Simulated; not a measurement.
CH3GaInSi at 4 levels of theory: results, times and hardware

CH3GaInSi has 7 atoms, and is taken here with a charge of +1 and with spin multiplicity 1. A run at the CCSD(T)/def2-SVP level (105 basis functions) took 14 s, on 2 threads of an Intel Xeon Platinum 8259CL (Cascade Lake). Every run below took under a minute.

Neighbour distances include: In–Si 3.04 Å, Ga–C 2.24 Å, Si–C 1.80 Å, Si–H 1.51 Å. Single points, run with an electronic-structure code. Settings: core potential. Hardware for each run: 2 threads of an Intel Xeon Platinum 8259CL (Cascade Lake).

Method   Basis                       Energy (hartree)  Correlation energy (hartree)  HOMO–LUMO gap (eV)  Wall time  Notes
PBE0     def2-TZVPD (217 functions)  −2443.75045       –                             3.50                10 s       also forces
MP2      def2-TZVPP (213 functions)  −2441.54468       −0.72959                      –                   14 s       19 frozen orbitals
CCSD(T)  def2-SVP (105 functions)    −2440.94401       −0.52663                      –                   14 s       19 frozen orbitals

No ratio to PBE0/def2-TZVPD is drawn for MP2/def2-TZVPP or CCSD(T)/def2-SVP, since the runs differ in settings.

Another geometry was used too. Neighbour distances include: In–Si 2.88 Å, Ga–C 2.28 Å, Si–C 1.88 Å, Si–H 1.50 Å. Single point, computed with an electronic-structure code. Settings: def2-SVP (105 functions); no search from other starts; core potential. r²SCAN-D4 took 2.1 s on 2 threads of an Intel Xeon Platinum 8259CL (Cascade Lake). Result: energy −2443.76607 hartree, HOMO–LUMO gap 1.81 eV.

The CCSD(T)/def2-SVP run was launched with:
    dft run input.yaml --threads 2 --pin off --max-ram 4350MiB --events-out events.jsonl --progress --plain --runs-dir runs

Each time is the wall time of a single run on a host shared with other jobs, which makes it rough. The program was a development build of December 2026, and later builds may differ in speed. Unless noted, its times include a search for a lower state from other starts. Results belong to these settings; their convergence is not shown here.
